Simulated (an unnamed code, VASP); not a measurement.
# Timings for BAs: PBE, HSE06 and more

The system is a sheet of composition BAs. A run at the HSE06 level (2 atoms, 6×6×1 k mesh) finished in 2.9 min in VASP, with 1 MPI rank on an Intel Xeon Platinum 8375C (Ice Lake).

Cell: 2 atoms, edges of 3.375, 3.375 and 16.000 Å, angles of 90°, 90° and 120°. Single points with forces and stress, computed with VASP 6.6.1. Settings: no spin polarisation.
- PBE (plane waves to 420 eV with PAW (As, B); 12×12×1 mesh; also fields on a grid): 46 s with 1 MPI rank on an AMD EPYC 9R45 (Zen 5); gap 0.74 eV
- r²SCAN (plane waves to 460 eV with PAW (As, B); 12×12×1 mesh; also fields on a grid): 94 s with 1 MPI rank on an Intel Xeon Platinum 8259CL (Cascade Lake); gap 0.99 eV
- HSE06 (plane waves to 420 eV with PAW (As, B); 6×6×1 mesh): 2.9 min with 1 MPI rank on an Intel Xeon Platinum 8375C (Ice Lake); gap 1.17 eV
- PBE0 (plane waves to 420 eV with PAW (As, B); 6×6×1 mesh): 96 s with 1 MPI rank on an Intel Xeon Platinum 8375C (Ice Lake); gap 1.80 eV

No ratio to PBE is drawn for r²SCAN, HSE06 or PBE0, since the runs differ in hardware and settings. The times of r²SCAN, HSE06 and PBE0 include a first step with PBE, which took 26 s, 18 s and 15 s.

Another structure of this composition, at the start: 2 atoms, edges of 3.380, 3.380 and 14.000 Å, angles of 90°, 90° and 120°. Relaxations of the atoms and part of the cell, run with the unnamed code. Further output: fields on a grid. Settings: a 12×12×1 k mesh; no spin polarisation. Hardware for each run: 2 threads of an Arm Neoverse V1.
- PBE (plane waves to 420 eV with PAW (an earlier set)): gap 0.76 eV
- r²SCAN+rVV10 (plane waves to 500 eV with PAW (an earlier set)): gap 0.97 eV

Each step of the HSE06 run was launched with `mpirun -np 1 vasp_std > vasp.out`.

Each time is the wall time of a single run on a shared host, where other jobs can slow it. The unnamed code was a development build of December 2026. Gaps are read on the k mesh, which can miss the band edges. Results belong to these settings; their convergence is not shown here.
